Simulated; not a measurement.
SnSiNH7 at 2 levels of theory: results, times and hardware

SnSiNH7 has 10 atoms, and is taken here as neutral and with spin multiplicity 1. A run at the r²SCAN-D4/def2-SVP level (93 basis functions) took 1.9 s, on 2 threads of an Intel Xeon Platinum 8375C (Ice Lake). Every run below took under ten seconds.

Neighbour distances: Si–N 1.71 Å, Sn–H 1.82 Å, Si–H 1.46 to 1.52 Å, N–H 1.01 Å. No bond of normal length joins SiNH5 and SnH2, which come within 2.48 Å. Single points, run with an electronic-structure code. Each one ran with 2 threads of an Intel Xeon Platinum 8375C (Ice Lake).

Method     Basis                    Energy (hartree)  HOMO–LUMO gap (eV)  Wall time  Notes
r²SCAN-D4  def2-SVP (93 functions)  −562.60069        2.69                1.9 s      no search from other starts; core potential
HF         STO-3G (48 functions)    −6306.62290       –                   0.73 s

No ratio is drawn from the two times, since the runs differ in settings.

The r²SCAN-D4/def2-SVP run was launched with:
    dft run input.yaml --threads 2 --pin off --max-ram 4350MiB --events-out events.jsonl --progress --plain --runs-dir runs

Times are wall-clock times, each measured once on a host shared with other jobs, which makes it rough. The program was a development build of December 2026, and later builds may differ in speed. Unless noted, its times include a search for a lower state from other starts. Results belong to these settings; their convergence is not shown here.
